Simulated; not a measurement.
# C5H3ClN2O at 3 levels of theory: results, times and hardware

C5H3ClN2O (SMILES O=Cc1cnc(Cl)nc1) has 12 atoms, and is taken here as neutral and with spin multiplicity 1. A run at the CCSD(T)/def2-SVP level (145 basis functions) needed 3.5 min, on 2 threads of an AMD EPYC (Zen 3).

Neighbour distances include: C–Cl 1.73 Å, C–O 1.21 Å, C–N 1.33 Å, C–C 1.40 to 1.48 Å. Single points, computed with an electronic-structure code. Each one ran with 2 threads of an AMD EPYC (Zen 3).
- MP2 (def2-TZVPP, 332 functions; 13 frozen orbitals): 60 s; energy −836.05107 hartree, correlation energy −1.56697 hartree
- CCSD(T) (def2-SVP, 145 functions; 13 frozen orbitals): 3.5 min; energy −835.24569 hartree, correlation energy −1.35043 hartree

No ratio is drawn from the two times, since the runs differ in settings.

Another geometry was used too. Neighbour distances include: C–Cl 1.69 Å, C–O 1.20 Å, C–N 1.32 Å, C–C 1.40 to 1.47 Å. Single point, computed with an electronic-structure code. Settings: def2-SVP (145 functions); no search from other starts. r²SCAN-D4 took 16 s on 2 threads of an AMD EPYC (Zen 3). Result: energy −836.59063 hartree, HOMO–LUMO gap 3.28 eV.

The CCSD(T)/def2-SVP run was launched with `dft run input.yaml --threads 2 --pin off --max-ram 5220MiB --events-out events.jsonl --progress --plain --runs-dir runs`.

Times are wall-clock times, each measured once on a shared host, where other jobs can slow it. The times of the program are those of a development build of December 2026. Unless noted, its times include a search for a lower state from other starts. Results belong to these settings; their convergence is not shown here.
